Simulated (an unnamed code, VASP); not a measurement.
# Be5Zn3Se8: results and run times by method

The system is a periodic cell of composition Be5Zn3Se8. A run at the HSE06 level (64 atoms, 1×1×1 shifted k mesh) took 26 s in the unnamed code, on one NVIDIA GB200 GPU and 8 threads of an Arm Neoverse V2.

Cell: 64 atoms, space group P1, edges of 10.641 Å, angles of 90°, 18.82 Å³ per atom. Single point with forces, populations and analysis of states, computed with the unnamed code. Settings: plane waves to 420 eV with PAW; a 1×1×1 shifted k mesh; no spin polarisation; symmetry off. HSE06 took 26 s on one NVIDIA GB200 GPU and 8 threads of an Arm Neoverse V2. Result: gap 4.15 eV, largest force 0.146 eV/Å.

The cell is the same as above. Single point with forces and stress, computed with VASP 6.6.1. Settings: plane waves to 520 eV with PAW (Be, Se, Zn); a 1×1×1 shifted k mesh; no spin polarisation; symmetry off. PBEsol result: gap 3.04 eV, pressure 0.3 GPa, largest force 0.075 eV/Å.

A busy host probably lengthened the run of PBEsol.

The HSE06 run was launched with `dft run in.yaml --threads 8 --pin off --max-ram 118750MiB --runs-dir r --events-out ev --progress --plain --backend cuda --devices 0, --max-vram 170GiB`.

Each time is the wall time of a single run on a host shared with other jobs, which makes it rough. Other jobs may have used the GPU too. The times of the unnamed code are those of a development build of December 2026. Gaps are read on the k mesh, which can miss the band edges. The results hold for the settings shown, and need not be converged.
